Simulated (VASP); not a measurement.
# UThSb4: results and run times by method

The system is a crystal of composition UThSb4. A run at the HSE06 level (6 atoms, 4×4×2 k mesh) finished in 44 min in VASP, with 4 MPI ranks on an Intel Xeon 6975P-C (Granite Rapids).

Cell: 6 atoms, space group P4mm, edges of 4.410, 4.410 and 9.275 Å, angles of 90°, 30.07 Å³ per atom. Single points with forces, stress and populations, computed with VASP 6.6.1. Settings: a 4×4×2 k mesh; spin-polarised.

| Method | Basis | Gap (eV) | Pressure (GPa) | Largest force (eV/Å) | Net moment (μB) | Wall time | Hardware | Notes |
| --- | --- | --- | --- | --- | --- | --- | --- | --- |
| PBE | PAW (Sb, Th, U), 500 eV | none | −3.2 | 0.604 | 2.00 | 7.8 min | 1 MPI rank, Intel Xeon Platinum 8375C (Ice Lake) |  |
| HSE06 | PAW (Sb, Th, U), 450 eV | none | −4.6 | 0.570 | 2.06 | 44 min | 4 MPI ranks, Intel Xeon 6975P-C (Granite Rapids) | also fields on a grid |

No cost ratio is given, since the runs differ in hardware and settings. The forces show that the atoms are well away from equilibrium. The time of HSE06 includes a first step with PBE, which took 48 s.

Each step of the HSE06 run was launched with `mpirun -np 4 vasp_std > vasp.out`.

Each time is the wall time of a single run on a host shared with other jobs, which makes it rough. Some runs may not have reached the lowest state. Results belong to these settings; their convergence is not shown here.
